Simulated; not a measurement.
CH6GaInSi: results and run times by method

CH6GaInSi has 10 atoms, and is taken here as neutral and with spin multiplicity 1. A run at the CCSD(T)/def2-SVP level (120 basis functions) needed 13 s, on 2 threads of an Intel Xeon Platinum 8375C (Ice Lake). Every run below took under a minute.

Neighbour distances include: In–C 2.33 Å, Ga–C 1.93 Å, Si–C 1.86 Å, Ga–H 1.58 Å. Single points, computed with an electronic-structure code. Settings: core potential. Hardware for each run: 2 threads of an Intel Xeon Platinum 8375C (Ice Lake).

Method   Basis                       Energy (hartree)  Correlation energy (hartree)  HOMO–LUMO gap (eV)  Dipole (D)  Wall time  Notes
PBE0     def2-TZVPD (244 functions)  −2445.78122       –                             4.07                2.32        10 s       also forces
MP2      def2-TZVPP (255 functions)  −2443.58182       −0.81407                      –                   –           7.8 s      19 frozen orbitals
CCSD(T)  def2-SVP (120 functions)    −2442.96542       −0.59723                      –                   –           13 s       19 frozen orbitals

No ratio to PBE0/def2-TZVPD is drawn for MP2/def2-TZVPP or CCSD(T)/def2-SVP, since the runs differ in settings.

Another geometry was used too. Neighbour distances include: In–C 2.38 Å, Ga–C 2.00 Å, Si–C 1.90 Å, Ga–H 1.60 to 1.61 Å. Single point, run with an electronic-structure code. Settings: def2-SVP (120 functions); no search from other starts; core potential. r²SCAN-D4 took 3.3 s on 2 threads of an Intel Xeon Platinum 8375C (Ice Lake). Result: energy −2445.81407 hartree, HOMO–LUMO gap 3.02 eV.

The CCSD(T)/def2-SVP run was launched with:
    dft run input.yaml --threads 2 --pin off --max-ram 4350MiB --events-out events.jsonl --progress --plain --runs-dir runs

Times are wall-clock times, each measured once on a shared host, where other jobs can slow it. The program was a development build of December 2026, and later builds may differ in speed. Unless noted, its times include a search for a lower state from other starts. Results belong to these settings; their convergence is not shown here.
